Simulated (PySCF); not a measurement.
# The cost of calculations on C3H3N4Sm

C3H3N4Sm has 11 atoms, and is taken here as neutral and with spin multiplicity 1. A run at the M06-L level (146 basis functions) finished in 29 s in PySCF, on 4 threads of an Intel Xeon at 2.5 GHz (Skylake/Cascade Lake), building on an earlier run. Every run below took under a minute.

Neighbour distances: Sm–N 2.50 Å, Sm–C 2.43 Å, C–N 1.17 Å, N–H 1.02 Å. Single points with forces, run with PySCF 2.14.0. Settings: Sm lcecp-1-SVP with ECP51, C def2-SVP, N def2-SVP, H def2-SVP (146 functions); density fitting; 5 f electrons in the core, outside the multiplicity; started from an earlier run. Hardware for each run: 4 threads of an Intel Xeon at 2.5 GHz (Skylake/Cascade Lake).

| Method | Energy (hartree) | HOMO–LUMO gap (eV) | Dipole (D) | Wall time |
| --- | --- | --- | --- | --- |
| M06-L | −369.59649 | 4.82 | 3.15 | 29 s |
| TPSS | −369.69530 | 4.54 | 3.34 | 28 s |

No ratio is drawn from the two times, because of a start from an earlier run.

The M06-L run was launched with `OMP_NUM_THREADS=4 python run.py`.

Each time is the wall time of a single run on a host shared with other jobs, which makes it rough. The results hold for the settings shown, and need not be converged.
